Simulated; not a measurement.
# How long does CCSD(T) take for C3H8OSeSi2?

C3H8OSeSi2 (SMILES [SiH3][Se][SiH]1C=CCO1) has 15 atoms, and is taken here as neutral and with spin multiplicity 1. A run at the CCSD(T)/def2-SVP level (164 basis functions) needed 59 s, on 4 threads of an Arm Neoverse V1. Every run below took under five minutes.

Neighbour distances include: Si–Se 2.29 to 2.30 Å, Si–O 1.69 Å, Si–C 1.86 Å, C–O 1.42 Å. Single points, computed with an electronic-structure code. Each run used 4 threads of an Arm Neoverse V1.

| Method | Basis | Energy (hartree) | Correlation energy (hartree) | Wall time | Notes |
| --- | --- | --- | --- | --- | --- |
| MP2 | def2-TZVPP (368 functions) | −3172.24110 | −1.22985 | 16 s | 23 frozen orbitals |
| CCSD(T) | def2-SVP (164 functions) | −3171.38366 | −1.10297 | 59 s | 23 frozen orbitals |

No cost ratio is given, since the runs differ in settings.

Another geometry was used too. Neighbour distances include: Si–Se 2.27 to 2.29 Å, Si–O 1.64 Å, Si–C 1.88 Å, C–O 1.40 Å. Single point, run with an electronic-structure code. Settings: def2-SVP (164 functions); no search from other starts. r²SCAN-D4 took 3.3 s on 4 threads of an Arm Neoverse V1. Result: energy −3174.17100 hartree.

The CCSD(T)/def2-SVP run was launched with `dft run input.yaml --threads 4 --pin off --max-ram 7830MiB --events-out events.jsonl --progress --plain --runs-dir runs`.

Each time is the wall time of a single run on a host shared with other jobs, which makes it rough. The times of the program are those of a development build of December 2026. Unless noted, its times include a search for a lower state from other starts. Results belong to these settings; their convergence is not shown here.
